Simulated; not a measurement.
# C4H7BrOSi: results and run times by method

C4H7BrOSi (SMILES C=CC(=C)O[SiH2]Br) has 14 atoms, and is taken here as neutral and with spin multiplicity 3, which need not be its ground state. A run at the PBE0/def2-SVPD level (224 basis functions) finished in 17 s, on 4 threads of an Arm Neoverse V2. Every run below took under a minute.

Neighbour distances include: Si–Br 2.23 Å, Si–O 1.66 Å, C–O 1.38 Å, C–C 1.34 to 1.46 Å. Single point, run with an electronic-structure code. Settings: def2-SVPD (224 functions); unrestricted. PBE0 took 17 s on 4 threads of an Arm Neoverse V2. Result: energy −3094.18602 hartree.

Another geometry was used too. Neighbour distances include: Si–Br 2.21 Å, Si–O 1.60 Å, C–O 1.36 Å, C–C 1.33 to 1.46 Å. Single point, run with an electronic-structure code. Settings: def2-SVP (155 functions); unrestricted; no search from other starts. r²SCAN-D4 took 6.0 s on 4 threads of an Arm Neoverse V2. Result: energy −3094.68891 hartree.

The PBE0/def2-SVPD run was launched with `dft run input.yaml --threads 4 --pin off --max-ram 7830MiB --events-out events.jsonl --progress --plain --runs-dir runs`.

Times are wall-clock times, each measured once on a host shared with other jobs, which makes it rough. The times of the program are those of a development build of December 2026. Unless noted, its times include a search for a lower state from other starts. The results hold for the settings shown, and need not be converged.
